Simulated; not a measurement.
# C5H6Br2: results and run times by method

C5H6Br2 (SMILES BrC1=C(Br)CCC1) has 13 atoms, and is taken here as neutral and with spin multiplicity 1. A run at the CCSD(T)/def2-SVP level (164 basis functions) took 97 s, on 4 threads of an Arm Neoverse V1. Every run below took under five minutes.

Neighbour distances: C–Br 1.86 Å, C–C 1.34 to 1.54 Å, C–H 1.10 to 1.11 Å. Single points, computed with an electronic-structure code. Hardware for each run: 4 threads of an Arm Neoverse V1.

| Method | Basis | Energy (hartree) | Correlation energy (hartree) | HOMO–LUMO gap (eV) | Dipole (D) | Wall time | Notes |
| --- | --- | --- | --- | --- | --- | --- | --- |
| PBE0 | def2-SVPD (230 functions) | −5340.86874 | – | 6.49 | 2.49 | 9.6 s | also forces |
| MP2 | def2-TZVPP (335 functions) | −5339.09065 | −1.37861 | – | – | 18 s | 23 frozen orbitals |
| CCSD(T) | def2-SVP (164 functions) | −5338.09211 | −1.22274 | – | – | 97 s | 23 frozen orbitals |

No ratio to PBE0/def2-SVPD is drawn for MP2/def2-TZVPP or CCSD(T)/def2-SVP, since the runs differ in settings.

Another geometry was used too. Neighbour distances: C–Br 1.88 Å, C–C 1.33 to 1.54 Å, C–H 1.09 Å. Single point, run with an electronic-structure code. Settings: def2-SVP (164 functions); no search from other starts. r²SCAN-D4 took 3.3 s on 4 threads of an Arm Neoverse V1. Result: energy −5341.54514 hartree.

The CCSD(T)/def2-SVP run was launched with `dft run input.yaml --threads 4 --pin off --max-ram 7830MiB --events-out events.jsonl --progress --plain --runs-dir runs`.

Times are wall-clock times, each measured once on a host shared with other jobs, which makes it rough. The times of the program are those of a development build of December 2026. Unless noted, its times include a search for a lower state from other starts. The results hold for the settings shown, and need not be converged.
